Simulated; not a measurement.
# What PBE and HSE06 cost for BSi31H

The system is a supercell of composition BSi31H with a charge of +1 per cell. A run at the HSE06 level (33 atoms, 1×1×1 shifted k mesh) took 43 s, on 8 threads of an Intel Xeon Platinum 8259CL (Cascade Lake), building on an earlier run. Every run below took under a minute.

Cell: 33 atoms, edges of 9.474 Å, angles of 109.5°, 19.84 Å³ per atom. Single points with forces, computed with an electronic-structure code. Settings: a 1×1×1 shifted k mesh; spin-polarised; total moment held. Each run used 8 threads of an Intel Xeon Platinum 8259CL (Cascade Lake).
- PBE (plane waves to 550 eV with PAW (an earlier set)): 6.7 s; gap 0.08 eV, largest force 0.034 eV/Å, net moment 1.00 μB
- r²SCAN (plane waves to 500 eV with PAW (an earlier set)): 13 s; gap 0.12 eV, largest force 0.177 eV/Å, net moment 1.00 μB
- HSE06 (plane waves to 420 eV with PAW (an earlier set); started from an earlier run; also populations, field gradients and analysis of states): 43 s; largest force 0.199 eV/Å

No ratio to PBE is drawn for r²SCAN or HSE06, since the runs differ in settings. At one k point in this cell, the results of HSE06 may be off.

The HSE06 run was launched with `dft run input.yaml --threads 8 --pin off --max-ram 18841MiB --backend cpu --events-out ev --progress --plain --runs-dir out`.

Each time is the wall time of a single run on a host shared with other jobs, which makes it rough. The program was a development build of December 2026, and later builds may differ in speed. With spin, its times can include a search for a lower state. Gaps lie between the cell's highest filled and lowest empty level on the k mesh. The 1×1×1 mesh is coarse, and a denser one would cost more. Results belong to these settings; their convergence is not shown here.
